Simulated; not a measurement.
# CHNOZn: results and run times by method

CHNOZn has 5 atoms, and is taken here as neutral and with spin multiplicity 1. A run at the CCSD(T)/def2-TZVPP level (171 basis functions) needed 41 s, on 2 threads of an AMD EPYC 7R43 (Zen 3). Every run below took under a minute.

Neighbour distances include: Zn–O 2.03 Å, Zn–N 1.97 Å, Zn–C 2.20 Å, C–O 1.31 Å. Single points, run with an electronic-structure code. Each one ran with 2 threads of an AMD EPYC 7R43 (Zen 3).

| Method | Basis | Energy (hartree) | Correlation energy (hartree) | HOMO–LUMO gap (eV) | Dipole (D) | Wall time | Notes |
| --- | --- | --- | --- | --- | --- | --- | --- |
| BLYP-D4 | def2-TZVPP (171 functions) | −1948.15715 | – | 1.45 | – | 2.0 s |  |
| revPBE-D4 | def2-TZVPP (171 functions) | −1947.93700 | – | 1.48 | – | 1.9 s |  |
| B97M-V | def2-TZVPP (171 functions) | −1947.69848 | – | 1.69 | – | 6.5 s |  |
| r²SCAN-D4 | def2-TZVPP (171 functions) | −1947.98473 | – | 1.75 | 3.32 | 3.7 s | also forces |
| HSE06-D4 | def2-TZVPP (171 functions) | −1947.63753 | – | 2.57 | – | 2.8 s |  |
| PBE0-D4 | def2-TZVPP (171 functions) | −1947.64635 | – | 3.33 | – | 2.5 s |  |
| ωB97X-V | def2-TZVPP (171 functions) | −1947.84740 | – | 7.32 | – | 6.0 s |  |
| B2PLYP | def2-TZVPP (171 functions) | −1947.68750 | – | – | – | 4.6 s | 12 frozen orbitals |
| MP2 | def2-QZVPP (301 functions) | −1946.77463 | −1.17832 | – | – | 13 s | 12 frozen orbitals |
| RPA@PBE | def2-TZVPP (171 functions) | −1947.00329 | −1.53800 | – | – | 4.7 s | 12 frozen orbitals |
| CCSD(T) | def2-TZVPP (171 functions) | −1946.64502 | −1.09911 | – | – | 41 s | 12 frozen orbitals |

On like hardware and at like settings, B2PLYP/def2-TZVPP took about 2.3 times as long as BLYP-D4/def2-TZVPP, RPA@PBE/def2-TZVPP about 2.3 times and CCSD(T)/def2-TZVPP about 20 times. No ratio to BLYP-D4/def2-TZVPP is drawn for r²SCAN-D4/def2-TZVPP or MP2/def2-QZVPP, since the runs differ in settings.

The CCSD(T)/def2-TZVPP run was launched with `dft run in.yaml --threads 2 --pin off --events-out ev --progress --plain --max-ram 4352MiB`.

Times are wall-clock times, each measured once on a shared host, where other jobs can slow it. The times of the program are those of a development build of December 2026. Unless noted, its times include a search for a lower state from other starts. Results belong to these settings; their convergence is not shown here.
